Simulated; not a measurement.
# WAuN2 at 2 levels of theory: results, times and hardware

The system is a crystal of composition WAuN2. A run at the r²SCAN level (4 atoms, 12×12×6 k mesh) finished in 17 s, on 1 thread of an Intel Xeon Platinum 8259CL (Cascade Lake). Every run below took under five minutes.

Cell: 4 atoms, space group P-6m2, edges of 2.960, 2.960 and 6.506 Å, angles of 90°, 90° and 120°, 12.34 Å³ per atom. Single points with forces and stress, computed with an electronic-structure code. Settings: a 12×12×6 k mesh; no spin polarisation. Each one ran with 1 thread of an Intel Xeon Platinum 8259CL (Cascade Lake).

| Method | Basis | Gap (eV) | Pressure (GPa) | Largest force (eV/Å) | Wall time | Notes |
| --- | --- | --- | --- | --- | --- | --- |
| PBE | PAW, 420 eV | none | 0.0 | 0.000 | 80 s | also bands on a path, DOS, Bader charges, populations and fields on a grid |
| r²SCAN | PAW, 500 eV | none | −4.7 | 0.144 | 17 s |  |

No ratio is drawn from the two times, since the runs differ in settings.

The r²SCAN run was launched with `dft run input.yaml --threads 1 --pin off --max-ram 2560MiB --backend cpu --events-out ev --progress --plain --runs-dir out`.

Times are wall-clock times, each measured once on a host shared with other jobs, which makes it rough. The times of the program are those of a development build of December 2026. The results hold for the settings shown, and need not be converged.
